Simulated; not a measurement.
# How long does CCSD(T) take for C5H4BrNO?

C5H4BrNO (SMILES O=Cc1c[nH]cc1Br) has 12 atoms, and is taken here as neutral and with spin multiplicity 1. A run at the CCSD(T)/def2-SVP level (150 basis functions) finished in 15 s, on 4 threads of an AMD EPYC 9R45 (Zen 5). Every run below took under a minute.

Neighbour distances include: C–Br 1.87 Å, C–O 1.21 Å, C–N 1.35 to 1.37 Å, C–C 1.38 to 1.46 Å. Single points, run with an electronic-structure code. Hardware for each run: 4 threads of an AMD EPYC 9R45 (Zen 5).

| Method | Basis | Energy (hartree) | Correlation energy (hartree) | Wall time | Notes |
| --- | --- | --- | --- | --- | --- |
| MP2 | def2-TZVPP (321 functions) | −2894.98428 | −1.49018 | 4.2 s | 16 frozen orbitals |
| CCSD(T) | def2-SVP (150 functions) | −2894.11077 | −1.29539 | 15 s | 16 frozen orbitals |

No cost ratio is given, since the runs differ in settings.

Another geometry was used too. Neighbour distances include: C–Br 1.88 Å, C–O 1.21 Å, C–N 1.35 to 1.36 Å, C–C 1.37 to 1.45 Å. Single point, computed with an electronic-structure code. Settings: def2-SVP (150 functions); no search from other starts. r²SCAN-D4 took 0.72 s on 4 threads of an AMD EPYC 9R45 (Zen 5). Result: energy −2896.32179 hartree.

The CCSD(T)/def2-SVP run was launched with `dft run input.yaml --threads 4 --pin off --max-ram 7830MiB --events-out events.jsonl --progress --plain --runs-dir runs`.

Each time is the wall time of a single run on a host shared with other jobs, which makes it rough. The program was a development build of December 2026, and later builds may differ in speed. Unless noted, its times include a search for a lower state from other starts. The results hold for the settings shown, and need not be converged.
